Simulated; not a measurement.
# How long does r²SCAN take for GdN?

The system is a crystal of composition GdN. A run at the r²SCAN level (4 atoms, 12×12×6 k mesh) finished in 2.2 min, on 1 thread of an Intel Xeon Platinum 8259CL (Cascade Lake). Every run below took under five minutes.

Cell: 4 atoms, space group P6_3mc, edges of 4.064, 4.064 and 5.065 Å, angles of 90°, 90° and 120°, 18.11 Å³ per atom. Single points with forces, stress and populations, computed with an electronic-structure code. Settings: a 12×12×6 k mesh; spin-polarised. Each run used 1 thread of an Intel Xeon Platinum 8259CL (Cascade Lake).

| Method | Basis | Gap (eV) | Pressure (GPa) | Largest force (eV/Å) | Net moment (μB) | Wall time | Notes |
| --- | --- | --- | --- | --- | --- | --- | --- |
| PBE | PAW, 420 eV | 0.63 | 0.0 | 0.000 | 14.00 | 2.7 min | also bands on a path, DOS and Bader charges |
| r²SCAN | PAW, 500 eV | 0.84 | −0.9 | 0.030 | 14.00 | 2.2 min |  |

No ratio is drawn from the two times, since the runs differ in settings.

The r²SCAN run was launched with `dft run input.yaml --threads 1 --pin off --max-ram 2560MiB --backend cpu --events-out ev --progress --plain --runs-dir out`.

Times are wall-clock times, each measured once on a shared host, where other jobs can slow it. The program was a development build of December 2026, and later builds may differ in speed. With spin, its times can include a search for a lower state. Gaps are read on the k mesh, which can miss the band edges. Some runs may not have reached the lowest state. Results belong to these settings; their convergence is not shown here.
